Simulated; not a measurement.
# The cost of calculations on CH3BFNa

CH3BFNa has 7 atoms, and is taken here as neutral and with spin multiplicity 1. A run at the r²SCAN-D4/def2-SVP level (72 basis functions) finished in 3.3 s, on 1 thread of an Intel Xeon at 2.5 GHz (Skylake/Cascade Lake). Every run below took under ten seconds.

Neighbour distances include: Na–F 1.76 Å, Na–C 2.72 Å, B–C 1.38 Å, C–H 1.08 to 1.09 Å. Single points, run with an electronic-structure code. Each one ran with 1 thread of an Intel Xeon at 2.5 GHz (Skylake/Cascade Lake).

| Method | Basis | Energy (hartree) | Wall time | Notes |
| --- | --- | --- | --- | --- |
| r²SCAN-D4 | def2-SVP (72 functions) | −326.54744 | 3.3 s | no search from other starts |
| HF | STO-3G (27 functions) | −321.24814 | 0.42 s |  |

No ratio is drawn from the two times, since the runs differ in settings.

The r²SCAN-D4/def2-SVP run was launched with `dft run input.yaml --threads 1 --pin off --max-ram 2610MiB --events-out events.jsonl --progress --plain --runs-dir runs`.

Each time is the wall time of a single run on a shared host, where other jobs can slow it. The times of the program are those of a development build of December 2026. Unless noted, its times include a search for a lower state from other starts. The results hold for the settings shown, and need not be converged.
